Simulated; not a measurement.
# How long does RPA@PBE take for Mn2O2?

Mn2O2 has 4 atoms, and is taken here as neutral and with spin multiplicity 5, which need not be its ground state. A run at the RPA@PBE/def2-TZVP level (152 basis functions) finished in 5.0 s, on 4 threads of an Arm Neoverse V2, building on an earlier run. Every run below took under a minute.

Neighbour distances: Mn–Mn 2.64 Å, Mn–O 1.56 to 1.89 Å. Single points, computed with an electronic-structure code. Settings: unrestricted; no search from other starts. Each run used 4 threads of an Arm Neoverse V2.

| Method | Basis | Energy (hartree) | Correlation energy (hartree) | Wall time | Notes |
| --- | --- | --- | --- | --- | --- |
| LDA | def2-TZVP (152 functions) | −2446.79702 | – | 1.8 s | started from an earlier run |
| PBE-D4 | def2-TZVP (152 functions) | −2451.94137 | – | 4.2 s | started from an earlier run |
| r²SCAN-D4 | def2-TZVP (152 functions) | −2452.43339 | – | 16 s | started from an earlier run |
| HF | def2-TZVP (152 functions) | −2449.31701 | – | 7.0 s | started from an earlier run |
| B3LYP-D4 | 6-31G (72 functions) | −2452.18402 | – | 6.0 s |  |
| CAM-B3LYP-D4 | def2-TZVP (152 functions) | −2452.56967 | – | 12 s | started from an earlier run |
| PBE0-D4 | def2-TZVP (152 functions) | −2451.91183 | – | 11 s | started from an earlier run |
| MP2 | def2-TZVP (152 functions) | −2450.56350 | −1.24649 | 7.5 s | 12 frozen orbitals; started from an earlier run |
| RPA@PBE | def2-TZVP (152 functions) | −2451.15210 | −2.15161 | 5.0 s | 12 frozen orbitals; started from an earlier run |

No ratio to PBE-D4/def2-TZVP is drawn for the higher levels, because of different settings or a start from an earlier run. ⟨S²⟩ of the unrestricted determinant reaches 9.43, against 6.00 for a pure spin state.

The RPA@PBE/def2-TZVP run was launched with `dft run in.yaml --threads 4 --pin off --events-out ev --progress --plain --max-ram 3916MiB`.

Times are wall-clock times, each measured once on a shared host, where other jobs can slow it. The times of the program are those of a development build of December 2026. The results hold for the settings shown, and need not be converged.
